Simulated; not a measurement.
# How long does HSE06 take for CsSrBr3?

The system is a crystal of composition CsSrBr3. A run at the HSE06 level (5 atoms, 4×4×4 k mesh) took 57 s, on 4 threads of an Arm Neoverse V2. Every run below took under a minute.

Cell: 5 atoms, space group Pm-3m, edges of 5.964 Å, angles of 90°, 42.43 Å³ per atom. Single points with forces, stress and bands on a path, computed with an electronic-structure code. Settings: a 4×4×4 k mesh; no spin polarisation.

| Method | Basis | Gap (eV) | Pressure (GPa) | Wall time | Hardware |
| --- | --- | --- | --- | --- | --- |
| PBE | PAW, 420 eV | 4.25 | 0.5 | 2.6 s | 2 threads, Arm Neoverse V1 |
| r²SCAN | PAW, 500 eV | 4.93 | 0.0 | 2.8 s | 4 threads, Arm Neoverse V2 |
| HSE06 | PAW, 420 eV | 5.38 | 0.3 | 57 s | 4 threads, Arm Neoverse V2 |

No ratio to PBE is drawn for r²SCAN or HSE06, since the runs differ in hardware or settings. From PBE to HSE06 the gap goes from 4.25 to 5.38 eV.

The HSE06 run was launched with `dft run input.yaml --threads 4 --pin off --max-ram 4608MiB --backend cpu --events-out ev --progress --plain --runs-dir out`.

Each time is the wall time of a single run on a shared host, where other jobs can slow it. The times of the program are those of a development build of December 2026. Gaps are read on the k mesh, which can miss the band edges. Results belong to these settings; their convergence is not shown here.
